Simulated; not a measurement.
What LDA and CCSD(T) cost for C4H9BClN

C4H9BClN (SMILES CC#[N+][B-](C)(C)Cl) has 16 atoms, and is taken here as neutral and with spin multiplicity 1. A run at the CCSD(T)/def2-SVP level (147 basis functions) finished in 36 s, on 4 threads of an Arm Neoverse V1.

Neighbour distances include: B–Cl 1.88 Å, C–N 1.14 Å, C–C 1.44 Å, B–N 1.59 Å. Single points, run with an electronic-structure code. Each run used 4 threads of an Arm Neoverse V1.

Method        Basis                       Energy (hartree)  Correlation energy (hartree)  HOMO–LUMO gap (eV)  Dipole (D)  Wall time  Notes
LDA           def2-TZVPP (354 functions)  −694.09138        –                             3.77                –           2.7 s
revPBE-D4     def2-TZVPP (354 functions)  −697.68198        –                             3.87                –           4.3 s
B97M-V        def2-TZVPP (354 functions)  −697.69027        –                             4.54                –           20 s
r²SCAN-D4     def2-TZVPP (354 functions)  −697.62591        –                             4.35                8.18        11 s       also forces
CAM-B3LYP-D4  def2-TZVPP (354 functions)  −697.68875        –                             8.68                –           8.5 s
HSE06-D4      def2-TZVPP (354 functions)  −697.33857        –                             5.39                –           8.0 s
PBE0-D4       def2-TZVPP (354 functions)  −697.36151        –                             6.17                –           7.5 s
B2PLYP        def2-TZVPP (354 functions)  −697.45393        –                             –                   –           15 s       11 frozen orbitals
MP2           def2-TZVPP (354 functions)  −696.67689        −1.17921                      –                   –           11 s       11 frozen orbitals
RPA@PBE       def2-TZVPP (354 functions)  −697.36240        −1.93616                      –                   –           19 s       11 frozen orbitals
CCSD(T)       def2-SVP (147 functions)    −696.12745        −1.04691                      –                   –           36 s       11 frozen orbitals

At the same numerical settings on the same kind of machine, B2PLYP/def2-TZVPP took about 5.5 times as long as LDA/def2-TZVPP, MP2/def2-TZVPP about 3.9 times and RPA@PBE/def2-TZVPP about 7.0 times. No ratio to LDA/def2-TZVPP is drawn for r²SCAN-D4/def2-TZVPP or CCSD(T)/def2-SVP, since the runs differ in settings.

The CCSD(T)/def2-SVP run was launched with:
    dft run in.yaml --threads 4 --pin off --events-out ev --progress --plain --max-ram 11315MiB

Each time is the wall time of a single run on a host shared with other jobs, which makes it rough. The times of the program are those of a development build of December 2026. Unless noted, its times include a search for a lower state from other starts. Results belong to these settings; their convergence is not shown here.
